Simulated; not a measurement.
# The cost of calculations on C2H8OSiZn

C2H8OSiZn has 13 atoms, and is taken here as neutral and with spin multiplicity 1. A run at the r²SCAN-D4/def2-SVP level (131 basis functions) needed 3.3 s, on 2 threads of an Arm Neoverse V1. Every run below took under ten seconds.

Neighbour distances include: Zn–Si 2.75 Å, Si–O 1.65 Å, C–O 1.40 Å, C–C 1.52 Å. Single points, computed with an electronic-structure code. Hardware for each run: 2 threads of an Arm Neoverse V1.

| Method | Basis | Energy (hartree) | Wall time | Notes |
| --- | --- | --- | --- | --- |
| r²SCAN-D4 | def2-SVP (131 functions) | −2224.53120 | 3.3 s | no search from other starts |
| HF | STO-3G (50 functions) | −2196.10383 | 5.1 s |  |

No cost ratio is given, since the runs differ in settings.

The r²SCAN-D4/def2-SVP run was launched with `dft run input.yaml --threads 2 --pin off --max-ram 4350MiB --events-out events.jsonl --progress --plain --runs-dir runs`.

Each time is the wall time of a single run on a host shared with other jobs, which makes it rough. The program was a development build of December 2026, and later builds may differ in speed. Unless noted, its times include a search for a lower state from other starts. Results belong to these settings; their convergence is not shown here.
